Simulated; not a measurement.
The cost of calculations on C2H7FN2Si2

C2H7FN2Si2 (SMILES C#C[SiH2]N[SiH](N)F) has 14 atoms, and is taken here as neutral and with spin multiplicity 1. A run at the CCSD(T)/def2-SVP level (141 basis functions) took 29 s, on 4 threads of an Arm Neoverse V1. Every run below took under a minute.

Neighbour distances include: Si–F 1.65 Å, Si–N 1.72 to 1.76 Å, Si–C 1.84 Å, C–C 1.23 Å. Single points, computed with an electronic-structure code. Hardware for each run: 4 threads of an Arm Neoverse V1.

Method   Basis                       Energy (hartree)  Correlation energy (hartree)  Wall time  Notes
MP2      def2-TZVPP (337 functions)  −867.49546        −1.21371                      11 s       15 frozen orbitals
CCSD(T)  def2-SVP (141 functions)    −866.76011        −1.04636                      29 s       15 frozen orbitals

No ratio is drawn from the two times, since the runs differ in settings.

Another geometry was used too. Neighbour distances include: Si–F 1.62 Å, Si–N 1.71 to 1.74 Å, Si–C 1.85 Å, C–C 1.20 Å. Single point, run with an electronic-structure code. Settings: def2-SVP (141 functions); no search from other starts. r²SCAN-D4 took 1.8 s on 4 threads of an Arm Neoverse V1. Result: energy −868.23438 hartree.

The CCSD(T)/def2-SVP run was launched with:
    dft run input.yaml --threads 4 --pin off --max-ram 7830MiB --events-out events.jsonl --progress --plain --runs-dir runs

Each time is the wall time of a single run on a host shared with other jobs, which makes it rough. The program was a development build of December 2026, and later builds may differ in speed. Unless noted, its times include a search for a lower state from other starts. Results belong to these settings; their convergence is not shown here.
